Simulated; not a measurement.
What HF and r²SCAN cost for SiPH5OF

SiPH5OF (SMILES FP.[OH+]=[SiH2]) has 9 atoms, and is taken here with a charge of +1 and with spin multiplicity 1. A run at the r²SCAN-D4/def2-SVP level (89 basis functions) took 2.3 s, on 1 thread of an Intel Xeon Platinum 8259CL (Cascade Lake).

Neighbour distances include: P–F 1.74 Å, Si–O 1.57 Å, P–H 1.40 Å, Si–H 1.44 Å. No bond of normal length joins PH2F and SiH3O, which come within 2.24 Å. Single points, run with an electronic-structure code. Each run used 1 thread of an Intel Xeon Platinum 8259CL (Cascade Lake).

Method     Basis                    Energy (hartree)  HOMO–LUMO gap (eV)  Wall time  Notes
r²SCAN-D4  def2-SVP (89 functions)  −808.18723        4.17                2.3 s      no search from other starts
HF         STO-3G (33 functions)    −797.10440        –                   0.30 s

No cost ratio is given, since the runs differ in settings.

The r²SCAN-D4/def2-SVP run was launched with:
    dft run input.yaml --threads 1 --pin off --max-ram 2610MiB --events-out events.jsonl --progress --plain --runs-dir runs

Times are wall-clock times, each measured once on a host shared with other jobs, which makes it rough. The program was a development build of December 2026, and later builds may differ in speed. Unless noted, its times include a search for a lower state from other starts. Results belong to these settings; their convergence is not shown here.
